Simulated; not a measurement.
TiGa12O18: results and run times by method

The system is a supercell of composition TiGa12O18 with a charge of +3 per cell. A run at the r²SCAN level (31 atoms, 1×1×1 shifted k mesh) needed 8.3 s, on one NVIDIA H100 GPU and 2 threads of an AMD EPYC 7R13 (Zen 3). Every run below took under ten seconds.

Cell: 31 atoms, edges of 9.250, 5.877 and 6.416 Å, angles of 103.3°, 103.9° and 90°, 10.61 Å³ per atom. Single points with forces, computed with an electronic-structure code. Settings: a 1×1×1 shifted k mesh; spin-polarised; total moment held. Hardware for each run: one NVIDIA H100 GPU and 2 threads of an AMD EPYC 7R13 (Zen 3).

Method  Basis                         Gap (eV)  Largest force (eV/Å)  Net moment (μB)  Wall time
LDA     PAW (an earlier set), 420 eV  0.50      –                     1.00             9.3 s
PBE     PAW (an earlier set), 550 eV  0.80      0.021                 1.00             4.4 s
r²SCAN  PAW (an earlier set), 500 eV  1.37      0.264                 1.00             8.3 s

No ratio to PBE is drawn for r²SCAN, since the runs differ in settings.

Times are wall-clock times, each measured once on a shared host, where other jobs can slow it. Other jobs may have used the GPU too. The program was a development build of December 2026, and later builds may differ in speed. With spin, its times can include a search for a lower state. Gaps lie between the cell's highest filled and lowest empty level on the k mesh. The 1×1×1 mesh is coarse, and a denser one would cost more. Some runs may not have reached the lowest state. The results hold for the settings shown, and need not be converged.
